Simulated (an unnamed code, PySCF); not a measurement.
# Timings for SnCl3: PBE, MP2 and more

SnCl3 (SMILES [Cl][Sn]([Cl])[Cl]) has 4 atoms, and is taken here as neutral and with spin multiplicity 4, which need not be its ground state. A run at the MP2/def2-SVPD level (113 basis functions) took 2.8 min in the unnamed code, on 1 thread of an Arm Neoverse V1.

Neighbour distances: Sn–Cl 2.33 Å. Single points, run with the unnamed code. Settings: def2-SVPD (113 functions); unrestricted; core potential. Each one ran with 1 thread of an Arm Neoverse V1.

| Method | Energy (hartree) | Correlation energy (hartree) | Wall time | Notes |
| --- | --- | --- | --- | --- |
| PBE | −1593.81828 | – | 90 s |  |
| revPBE | −1594.17413 | – | 80 s |  |
| HF | −1591.31706 | – | 2.0 min |  |
| MP2 | −1591.81824 | −0.50117 | 2.8 min | 19 frozen orbitals |

No ratio to PBE is drawn for MP2, because of searches for a lower state.

Another geometry was used too. Neighbour distances: Sn–Cl 2.36 Å. Single point, computed with PySCF 2.14.0. Settings: def2-TZVPP (176 functions); unrestricted; density fitting; core potential. PBE0-D4 result: energy −1594.39459 hartree, dipole 1.26 D.

The MP2/def2-SVPD run was launched with `dft run molecule.yaml --threads 1 --pin off --max-ram 2610MiB --events-out events.jsonl --progress --plain --runs-dir runs`.

Each time is the wall time of a single run on a shared host, where other jobs can slow it. The times of the unnamed code are those of a development build of December 2026. Unless noted, its times include a search for a lower state from other starts. The results hold for the settings shown, and need not be converged.
